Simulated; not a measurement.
The cost of calculations on C4H7ClGe

C4H7ClGe (SMILES C=C(Cl)C=[CH][GeH3]) has 13 atoms, and is taken here as neutral and with spin multiplicity 1. A run at the CCSD(T)/def2-SVP level (141 basis functions) needed 15 s, on 2 threads of an Intel Xeon 6975P-C (Granite Rapids). Every run below took under a minute.

Neighbour distances include: Ge–C 1.95 Å, C–Cl 1.76 Å, C–C 1.34 to 1.47 Å, Ge–H 1.54 Å. Single points, run with an electronic-structure code. Each run used 2 threads of an Intel Xeon 6975P-C (Granite Rapids).

Method   Basis                       Energy (hartree)  Correlation energy (hartree)  Wall time  Notes
MP2      def2-TZVPP (312 functions)  −2691.52729       −1.09485                      9.6 s      18 frozen orbitals
CCSD(T)  def2-SVP (141 functions)    −2690.82680       −0.98815                      15 s       18 frozen orbitals

No ratio is drawn from the two times, since the runs differ in settings.

Another geometry was used too. Neighbour distances include: Ge–C 1.95 Å, C–Cl 1.72 Å, C–C 1.33 to 1.45 Å, Ge–H 1.49 to 1.51 Å. Single point, computed with an electronic-structure code. Settings: def2-SVP (141 functions); no search from other starts. r²SCAN-D4 took 1.6 s on 2 threads of an Intel Xeon 6975P-C (Granite Rapids). Result: energy −2693.13082 hartree, HOMO–LUMO gap 4.02 eV.

The CCSD(T)/def2-SVP run was launched with:
    dft run input.yaml --threads 2 --pin off --max-ram 5220MiB --events-out events.jsonl --progress --plain --runs-dir runs

Times are wall-clock times, each measured once on a shared host, where other jobs can slow it. The program was a development build of December 2026, and later builds may differ in speed. Unless noted, its times include a search for a lower state from other starts. The results hold for the settings shown, and need not be converged.
